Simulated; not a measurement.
# Zn3O4: results and run times by method

Zn3O4 has 7 atoms, and is taken here as neutral and with spin multiplicity 3, which need not be its ground state. A run at the PBE0-D4/def2-TZVP level (268 basis functions) needed 33 s, on 4 threads of an Intel Xeon Platinum 8259CL (Cascade Lake). Every run below took under a minute.

Neighbour distances: Zn–Zn 2.65 to 2.98 Å, Zn–O 1.81 to 1.84 Å, O–O 1.51 Å. Single points, run with an electronic-structure code. Settings: def2-TZVP (268 functions); unrestricted; no search from other starts. Each run used 4 threads of an Intel Xeon Platinum 8259CL (Cascade Lake).
- PBE-D4 (started from an earlier run): 13 s; energy −5637.99503 hartree
- r²SCAN-D4 (started from an earlier run): 41 s; energy −5638.90110 hartree
- PBE0-D4: 33 s; energy −5637.99465 hartree

No ratio to PBE-D4 is drawn for r²SCAN-D4 or PBE0-D4, because of different settings or a start from an earlier run.

The PBE0-D4 run was launched with `dft run in.yaml --threads 4 --pin off --events-out ev --progress --plain --max-ram 4787MiB`.

Each time is the wall time of a single run on a host shared with other jobs, which makes it rough. The times of the program are those of a development build of December 2026. The results hold for the settings shown, and need not be converged.
